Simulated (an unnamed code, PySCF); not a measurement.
# C5H10S: results and run times by method

C5H10S (SMILES CC(C)(C)C=S) has 16 atoms, and is taken here as neutral and with spin multiplicity 1. A run at the CCSD(T)/def2-SVP level (138 basis functions) finished in 16 s in the unnamed code, on 4 threads of an Arm Neoverse V2.

Neighbour distances: C–S 1.63 Å, C–C 1.52 to 1.55 Å, C–H 1.11 Å. Single points, computed with the unnamed code. Each run used 4 threads of an Arm Neoverse V2.

| Method | Basis | Energy (hartree) | Correlation energy (hartree) | Wall time | Notes |
| --- | --- | --- | --- | --- | --- |
| MP2 | def2-TZVPP (337 functions) | −593.79417 | −1.04247 | 7.5 s | 10 frozen orbitals |
| CCSD(T) | def2-SVP (138 functions) | −593.35566 | −0.95230 | 16 s | 10 frozen orbitals |

No cost ratio is given, since the runs differ in settings.

Another geometry was used too. Neighbour distances: C–S 1.61 Å, C–C 1.50 to 1.54 Å, C–H 1.09 Å. NMR calculation, run with PySCF 2.14.0 (with in-house routines). Settings: aug-pcSseg-1 (253 functions); density fitting; HSE06. Result: mean C shielding 101.6 ppm, mean H shielding 29.31 ppm, HOMO–LUMO gap 3.54 eV.

Neighbour distances: C–S 1.61 Å, C–C 1.50 to 1.54 Å, C–H 1.09 Å. Single point, run with the unnamed code. Settings: def2-SVP (138 functions); no search from other starts. r²SCAN-D4 took 1.7 s on 4 threads of an Arm Neoverse V2. Result: energy −594.30797 hartree.

The CCSD(T)/def2-SVP run was launched with `dft run input.yaml --threads 4 --pin off --max-ram 8700MiB --events-out events.jsonl --progress --plain --runs-dir runs`.

Times are wall-clock times, each measured once on a shared host, where other jobs can slow it. The times of the unnamed code are those of a development build of December 2026. Unless noted, its times include a search for a lower state from other starts. The results hold for the settings shown, and need not be converged.
